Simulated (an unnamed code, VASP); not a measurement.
Pd14: results and run times by method

The system is an interface cell of composition Pd14. A relaxation of the atoms and part of the cell at the r²SCAN level (14 atoms, 12×4×6 k mesh) took 13 min in the unnamed code, on 4 threads of an Intel Xeon Platinum 8488C (Sapphire Rapids).

Starting cell: 14 atoms, edges of 2.765, 8.295 and 10.911 Å, angles of 90°. Relaxation of the atoms and part of the cell, run with the unnamed code. Further output: fields on a grid. Settings: plane waves to 500 eV with PAW (an earlier set); a 12×4×6 k mesh; no spin polarisation. r²SCAN took 13 min on 4 threads of an Intel Xeon Platinum 8488C (Sapphire Rapids). Result: no gap.

Another structure of this composition: 14 atoms, edges of 2.787, 8.362 and 9.973 Å, angles of 90°. Single point with forces, stress and fields on a grid, computed with VASP 6.6.1. Settings: plane waves to 400 eV with PAW (Pd); a 12×4×6 k mesh; no spin polarisation; PBE. Result: no gap, largest force 0.006 eV/Å.

The r²SCAN run was launched with:
    dft run input.yaml --threads 4 --pin off --max-ram 12288MiB --backend cpu --events-out ev --progress --plain --runs-dir out

Times are wall-clock times, each measured once on a host shared with other jobs, which makes it rough. The times of the unnamed code are those of a development build of December 2026. The results hold for the settings shown, and need not be converged.
